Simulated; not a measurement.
How long does CCSD(T) take for C5H6BNS?

C5H6BNS (SMILES Bc1csc(C=C)n1) has 14 atoms, and is taken here as neutral and with spin multiplicity 1. A run at the CCSD(T)/def2-SVP level (146 basis functions) needed 2.4 min, on 2 threads of an AMD EPYC (Zen 3).

Neighbour distances include: C–S 1.71 to 1.80 Å, C–N 1.31 to 1.39 Å, C–C 1.35 to 1.46 Å, B–C 1.54 Å. Single points, computed with an electronic-structure code. Each one ran with 2 threads of an AMD EPYC (Zen 3).

Method   Basis                       Energy (hartree)  Correlation energy (hartree)  Wall time  Notes
MP2      def2-TZVPP (343 functions)  −670.81872        −1.26223                      71 s       12 frozen orbitals
CCSD(T)  def2-SVP (146 functions)    −670.24510        −1.13059                      2.4 min    12 frozen orbitals

No cost ratio is given, since the runs differ in settings.

Another geometry was used too. Neighbour distances include: C–S 1.70 to 1.78 Å, C–N 1.28 to 1.36 Å, C–C 1.33 to 1.44 Å, B–C 1.54 Å. Single point, run with an electronic-structure code. Settings: def2-SVP (146 functions); no search from other starts. r²SCAN-D4 took 11 s on 2 threads of an AMD EPYC (Zen 3). Result: energy −671.37681 hartree, HOMO–LUMO gap 3.52 eV.

The CCSD(T)/def2-SVP run was launched with:
    dft run input.yaml --threads 2 --pin off --max-ram 5220MiB --events-out events.jsonl --progress --plain --runs-dir runs

Times are wall-clock times, each measured once on a host shared with other jobs, which makes it rough. The program was a development build of December 2026, and later builds may differ in speed. Unless noted, its times include a search for a lower state from other starts. Results belong to these settings; their convergence is not shown here.
